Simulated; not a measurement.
# How long does r²SCAN take for CH4AlGeN?

CH4AlGeN has 8 atoms, and is taken here as neutral and with spin multiplicity 1. A run at the r²SCAN-D4/def2-SVP level (98 basis functions) finished in 3.6 s, on 2 threads of an Intel Xeon at 2.5 GHz (Skylake/Cascade Lake). Every run below took under ten seconds.

Neighbour distances include: Al–Ge 2.52 Å, Ge–C 1.91 Å, Al–N 1.82 Å, Al–C 2.26 Å. Single points, computed with an electronic-structure code. Hardware for each run: 2 threads of an Intel Xeon at 2.5 GHz (Skylake/Cascade Lake).
- r²SCAN-D4 (def2-SVP, 98 functions; no search from other starts): 3.6 s; energy −2414.14630 hartree, HOMO–LUMO gap 1.43 eV
- HF (STO-3G, 41 functions): 0.68 s; energy −2384.11002 hartree

No ratio is drawn from the two times, since the runs differ in settings.

The r²SCAN-D4/def2-SVP run was launched with `dft run input.yaml --threads 2 --pin off --max-ram 4350MiB --events-out events.jsonl --progress --plain --runs-dir runs`.

Times are wall-clock times, each measured once on a shared host, where other jobs can slow it. The times of the program are those of a development build of December 2026. Unless noted, its times include a search for a lower state from other starts. The results hold for the settings shown, and need not be converged.
